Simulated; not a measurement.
What PBE and r²SCAN cost for KHgI3

The system is a crystal of composition KHgI3. A run at the r²SCAN level (5 atoms, 6×6×4 k mesh) needed 50 s, on 1 thread of an Intel Xeon Gold 6455B (Sapphire Rapids). Every run below took under a minute.

Starting cell: 5 atoms, space group Cm, edges of 6.235, 6.235 and 6.230 Å, angles of 90.1°, 48.43 Å³ per atom. Relaxation of cell and atoms, run with an electronic-structure code. Settings: plane waves to 420 eV with PAW; a 2×2×2 k mesh; no spin polarisation. PBE took 23 s on 1 thread of an Intel Xeon Gold 6455B (Sapphire Rapids). Result: relaxed volume 43.67 Å³/atom, no gap.

Another cell: 5 atoms, space group Cm, edges of 8.560, 8.560 and 7.039 Å, angles of 112°, 112° and 32.5°, 50.99 Å³ per atom. Single point with forces and stress, run with an electronic-structure code. Settings: plane waves to 500 eV with PAW; a 6×6×4 k mesh; no spin polarisation. r²SCAN took 50 s on 1 thread of an Intel Xeon Gold 6455B (Sapphire Rapids). Result: gap 1.99 eV, pressure −0.5 GPa, largest force 0.142 eV/Å.

The r²SCAN run was launched with:
    dft run input.yaml --threads 1 --pin off --max-ram 2560MiB --backend cpu --events-out ev --progress --plain --runs-dir out

Times are wall-clock times, each measured once on a shared host, where other jobs can slow it. The times of the program are those of a development build of December 2026. Gaps are read on the k mesh, which can miss the band edges. The 2×2×2 mesh is coarse, and a denser one would cost more. Results belong to these settings; their convergence is not shown here.
